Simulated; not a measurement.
C3H5FOS at 11 levels of theory: results, times and hardware

C3H5FOS (SMILES FCOC=CS) has 11 atoms, and is taken here as neutral and with spin multiplicity 1. A run at the CCSD(T)/def2-TZVPP level (267 basis functions) took 4.2 min, on 4 threads of an Intel Xeon Platinum 8488C (Sapphire Rapids). Every run below took under five minutes.

Neighbour distances include: C–S 1.75 Å, C–F 1.35 Å, C–O 1.35 to 1.39 Å, C–C 1.33 Å. Single points, run with an electronic-structure code. Hardware for each run: 4 threads of an Intel Xeon Platinum 8488C (Sapphire Rapids).

Method     Basis                       Energy (hartree)  Correlation energy (hartree)  HOMO–LUMO gap (eV)  Dipole (D)  Wall time  Notes
LDA        def2-TZVPP (267 functions)  −687.05774        –                             4.30                –           2.1 s
BLYP-D4    def2-TZVPP (267 functions)  −690.62167        –                             4.35                –           2.9 s
B97M-V     def2-TZVPP (267 functions)  −690.51785        –                             4.91                –           9.5 s
r²SCAN-D4  def2-TZVPP (267 functions)  −690.50360        –                             4.78                0.86        5.5 s      also forces
HSE06-D4   def2-TZVPP (267 functions)  −690.20670        –                             5.69                –           4.8 s
PBE0-D4    def2-TZVPP (267 functions)  −690.22844        –                             6.47                –           4.2 s
ωB97X-V    def2-TZVPP (267 functions)  −690.52253        –                             10.90               –           9.0 s
PBE-QIDH   def2-TZVPP (267 functions)  −690.09243        –                             –                   –           9.5 s      10 frozen orbitals
MP2        def2-QZVPP (505 functions)  −689.69517        −1.23594                      –                   –           36 s       10 frozen orbitals
RPA@PBE    def2-TZVPP (267 functions)  −690.18298        −1.82136                      –                   –           6.0 s      10 frozen orbitals
CCSD(T)    def2-TZVPP (267 functions)  −689.66876        −1.23392                      –                   –           4.2 min    10 frozen orbitals

On like hardware and at like settings, PBE-QIDH/def2-TZVPP took about 4.6 times as long as LDA/def2-TZVPP, RPA@PBE/def2-TZVPP about 2.9 times and CCSD(T)/def2-TZVPP about 120 times. No ratio to LDA/def2-TZVPP is drawn for r²SCAN-D4/def2-TZVPP or MP2/def2-QZVPP, since the runs differ in settings.

The CCSD(T)/def2-TZVPP run was launched with:
    dft run in.yaml --threads 4 --pin off --events-out ev --progress --plain --max-ram 10444MiB

Times are wall-clock times, each measured once on a host shared with other jobs, which makes it rough. The times of the program are those of a development build of December 2026. Unless noted, its times include a search for a lower state from other starts. The results hold for the settings shown, and need not be converged.
